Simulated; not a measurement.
How long does r²SCAN take for C2H2F2Ga?

C2H2F2Ga (SMILES F[C](F)[CH2][Ga]) has 7 atoms, and is taken here as neutral and with spin multiplicity 2. A run at the r²SCAN-D4/def2-SVP level (98 basis functions) needed 2.6 s, on 2 threads of an Intel Xeon Platinum 8488C (Sapphire Rapids). Every run below took under ten seconds.

Neighbour distances: Ga–C 2.33 Å, C–F 1.43 Å, C–C 1.45 Å, C–H 1.09 Å. Single points, run with an electronic-structure code. Settings: unrestricted. Hardware for each run: 2 threads of an Intel Xeon Platinum 8488C (Sapphire Rapids).

Method     Basis                    Energy (hartree)  Wall time  Notes
r²SCAN-D4  def2-SVP (98 functions)  −2201.27685       2.6 s      no search from other starts
HF         STO-3G (40 functions)    −2172.92721       5.4 s

No cost ratio is given, since the runs differ in settings. ⟨S²⟩ of the unrestricted determinant reaches 1.84, against 0.75 for a pure spin state.

The r²SCAN-D4/def2-SVP run was launched with:
    dft run input.yaml --threads 2 --pin off --max-ram 4350MiB --events-out events.jsonl --progress --plain --runs-dir runs

Each time is the wall time of a single run on a host shared with other jobs, which makes it rough. The program was a development build of December 2026, and later builds may differ in speed. Unless noted, its times include a search for a lower state from other starts. Results belong to these settings; their convergence is not shown here.
